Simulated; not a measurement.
# What BLYP and CCSD(T) cost for CH5ClFInSi

CH5ClFInSi (SMILES [F][InH][CH]([SiH3])Cl) has 10 atoms, and is taken here as neutral and with spin multiplicity 1. A run at the CCSD(T)/def2-TZVPP level (266 basis functions) finished in 3.0 min, on 4 threads of an Intel Xeon Platinum 8488C (Sapphire Rapids). Every run below took under five minutes.

Neighbour distances include: In–F 1.96 Å, In–C 2.15 Å, C–Cl 1.81 Å, Si–C 1.88 Å. Single points, computed with an electronic-structure code. Settings: core potential. Each one ran with 4 threads of an Intel Xeon Platinum 8488C (Sapphire Rapids).

| Method | Basis | Energy (hartree) | Correlation energy (hartree) | HOMO–LUMO gap (eV) | Dipole (D) | Wall time | Notes |
| --- | --- | --- | --- | --- | --- | --- | --- |
| BLYP-D4 | def2-TZVPP (266 functions) | −1080.81477 | – | 3.94 | – | 1.9 s |  |
| revPBE-D4 | def2-TZVPP (266 functions) | −1080.76040 | – | 4.09 | – | 1.9 s |  |
| B97M-V | def2-TZVPP (266 functions) | −1080.65287 | – | 4.35 | – | 6.5 s |  |
| r²SCAN-D4 | def2-TZVPP (266 functions) | −1080.82947 | – | 4.51 | 2.95 | 3.6 s | also forces |
| BHLYP-D4 | def2-TZVPP (266 functions) | −1080.74720 | – | 7.68 | – | 3.3 s |  |
| HSE06-D4 | def2-TZVPP (266 functions) | −1080.44226 | – | 5.20 | – | 3.4 s |  |
| PBE0-D4 | def2-TZVPP (266 functions) | −1080.46508 | – | 5.95 | – | 3.1 s |  |
| B2PLYP | def2-TZVPP (266 functions) | −1080.32126 | – | – | – | 6.0 s | 16 frozen orbitals |
| MP2 | def2-QZVPP (486 functions) | −1079.26511 | −1.28419 | – | – | 19 s | 16 frozen orbitals |
| RPA@PBE | def2-TZVPP (266 functions) | −1079.51062 | −1.64159 | – | – | 5.5 s | 16 frozen orbitals |
| CCSD(T) | def2-TZVPP (266 functions) | −1079.05878 | −1.10809 | – | – | 3.0 min | 16 frozen orbitals |

With matching settings and hardware, B2PLYP/def2-TZVPP took about 3.1 times as long as BLYP-D4/def2-TZVPP, RPA@PBE/def2-TZVPP about 2.8 times and CCSD(T)/def2-TZVPP about 91 times. No ratio to BLYP-D4/def2-TZVPP is drawn for r²SCAN-D4/def2-TZVPP or MP2/def2-QZVPP, since the runs differ in settings.

The CCSD(T)/def2-TZVPP run was launched with `dft run in.yaml --threads 4 --pin off --events-out ev --progress --plain --max-ram 10444MiB`.

Times are wall-clock times, each measured once on a host shared with other jobs, which makes it rough. The times of the program are those of a development build of December 2026. Unless noted, its times include a search for a lower state from other starts. Results belong to these settings; their convergence is not shown here.
